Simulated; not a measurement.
# How long does CCSD(T) take for C4H10Mg?

C4H10Mg has 15 atoms, and is taken here with a charge of +1 and with spin multiplicity 2. A run at the CCSD(T)/def2-TZVPP level (296 basis functions) took 33 s, on one NVIDIA H100 GPU and 2 threads of an AMD EPYC 7R13 (Zen 3). Every run below took under a minute.

Neighbour distances: Mg–C 2.11 Å, C–C 1.53 Å, C–H 1.09 to 1.10 Å. Single points, run with an electronic-structure code. Settings: unrestricted. Each one ran with one NVIDIA H100 GPU and 2 threads of an AMD EPYC 7R13 (Zen 3).

| Method | Basis | Energy (hartree) | Correlation energy (hartree) | Wall time | Notes |
| --- | --- | --- | --- | --- | --- |
| PBE-D4 | def2-TZVPP (296 functions) | −357.92664 | – | 9.5 s |  |
| r²SCAN-D4 | def2-TZVPP (296 functions) | −358.14445 | – | 11 s |  |
| B3LYP-D4 | def2-TZVPP (296 functions) | −358.31667 | – | 4.3 s |  |
| PBE0-D4 | def2-TZVPP (296 functions) | −357.96730 | – | 4.0 s |  |
| ωB97M-V | def2-TZVPP (296 functions) | −358.14051 | – | 8.0 s |  |
| B2PLYP | def2-TZVPP (296 functions) | −358.04012 | – | 6.5 s | 5 frozen orbitals |
| MP2 | def2-QZVPP (591 functions) | −357.63882 | −0.95745 | 6.0 s | 5 frozen orbitals |
| CCSD(T) | def2-TZVPP (296 functions) | −357.64187 | −0.97697 | 33 s | 5 frozen orbitals |

No ratio to PBE-D4/def2-TZVPP is drawn for the higher levels, because of different settings or searches for a lower state. ⟨S²⟩ of the unrestricted determinant reaches 0.98, against 0.75 for a pure spin state. A busy host probably lengthened the run of PBE-D4/def2-TZVPP.

The CCSD(T)/def2-TZVPP run was launched with `dft run in.yaml --threads 2 --pin off --events-out ev --progress --plain --max-ram 22528MiB --backend cuda --devices 0, --max-vram 18GiB`.

Each time is the wall time of a single run on a shared host, where other jobs can slow it. Other jobs may have used the GPU too. The program was a development build of December 2026, and later builds may differ in speed. Unless noted, its times include a search for a lower state from other starts. The results hold for the settings shown, and need not be converged.
